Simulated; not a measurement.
# Mn2Sb: results and run times by method

The system is a crystal of composition Mn2Sb. A relaxation of cell and atoms at the r²SCAN level (6 atoms, 6×6×4 k mesh) needed 22 s, on 4 threads of an Intel Xeon 6975P-C (Granite Rapids). Every run below took under five minutes.

Starting cell: 6 atoms, space group P6_3/mmc, edges of 4.528, 4.528 and 5.492 Å, angles of 90°, 90° and 120°, 16.25 Å³ per atom. Relaxations of cell and atoms, run with an electronic-structure code. Further output: populations. Settings: spin-polarised.
- PBE (plane waves to 420 eV with PAW; 12×12×8 mesh): 4.1 min on 1 thread of an Intel Xeon Platinum 8375C (Ice Lake); relaxed volume 16.25 Å³/atom, no gap, net moment 12.29 μB
- r²SCAN (plane waves to 500 eV with PAW; 6×6×4 mesh): 22 s on 4 threads of an Intel Xeon 6975P-C (Granite Rapids); relaxed volume 17.31 Å³/atom, no gap, net moment 14.57 μB

No cost ratio is given, since the runs differ in hardware and settings.

The r²SCAN run was launched with `dft run input.yaml --threads 4 --pin off --max-ram 10240MiB --backend cpu --events-out ev --progress --plain --runs-dir out`.

Each time is the wall time of a single run on a shared host, where other jobs can slow it. The program was a development build of December 2026, and later builds may differ in speed. With spin, its times can include a search for a lower state. Some runs may not have reached the lowest state. Results belong to these settings; their convergence is not shown here.
